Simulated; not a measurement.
What PBE and RPA@PBE cost for V2S3

V2S3 has 5 atoms, and is taken here as neutral and with spin multiplicity 1. A run at the RPA@PBE/def2-TZVP level (201 basis functions) finished in 5.5 s, on 4 threads of an Arm Neoverse V2, building on an earlier run. Every run below took under ten seconds.

Neighbour distances: V–V 1.69 Å, V–S 2.17 to 2.40 Å, S–S 2.11 Å. Single points, run with an electronic-structure code. Settings: def2-TZVP (201 functions); no search from other starts; started from an earlier run. Each one ran with 4 threads of an Arm Neoverse V2.

Method        Energy (hartree)  Correlation energy (hartree)  HOMO–LUMO gap (eV)  Dipole (D)  Wall time  Notes
PBE-D4        −3081.76463       –                             0.56                5.95        3.0 s      also forces
r²SCAN-D4     −3082.53690       –                             0.73                –           7.0 s
B3LYP-D4      −3082.72454       –                             1.69                –           4.8 s
CAM-B3LYP-D4  −3082.70158       –                             4.06                –           6.0 s
PBE0-D4       −3081.78923       –                             2.07                –           7.5 s
RPA@PBE       −3080.26406       −2.31110                      –                   –           5.5 s      25 frozen orbitals

No ratio to PBE-D4 is drawn for the higher levels, since the runs differ in settings.

The RPA@PBE run was launched with:
    dft run in.yaml --threads 4 --pin off --events-out ev --progress --plain --max-ram 4787MiB

Each time is the wall time of a single run on a shared host, where other jobs can slow it. The times of the program are those of a development build of December 2026. The results hold for the settings shown, and need not be converged.
